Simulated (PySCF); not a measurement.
C4H7NO: results and run times by method

C4H7NO (SMILES C=CCC(N)=O) has 13 atoms, and is taken here as neutral and with spin multiplicity 1. An NMR calculation at the PBE0/pcJ-1 level (232 basis functions) finished in 17 s in PySCF, on 1 thread of an Arm Neoverse V2. Every run below took under a minute.

Neighbour distances include: C–O 1.21 Å, C–N 1.35 Å, C–C 1.32 to 1.53 Å, N–H 1.00 to 1.01 Å. NMR calculations, computed with PySCF 2.14.0 (with in-house routines). Settings: density fitting. Each one ran with 1 thread of an Arm Neoverse V2.

Method  Basis                     Mean C shielding (ppm)  Mean H shielding (ppm)  HOMO–LUMO gap (eV)  Wall time  Notes
B97-D   def2-SVP (119 functions)  82.2                    27.55                   4.48                16 s       also field gradients, a triplet excitation and fields on a grid
PBE0    pcJ-1 (232 functions)     64.2                    27.08                   6.96                17 s

No ratio is drawn from the two times, since the runs differ in settings.

Each time is the wall time of a single run on a host shared with other jobs, which makes it rough. Results belong to these settings; their convergence is not shown here.
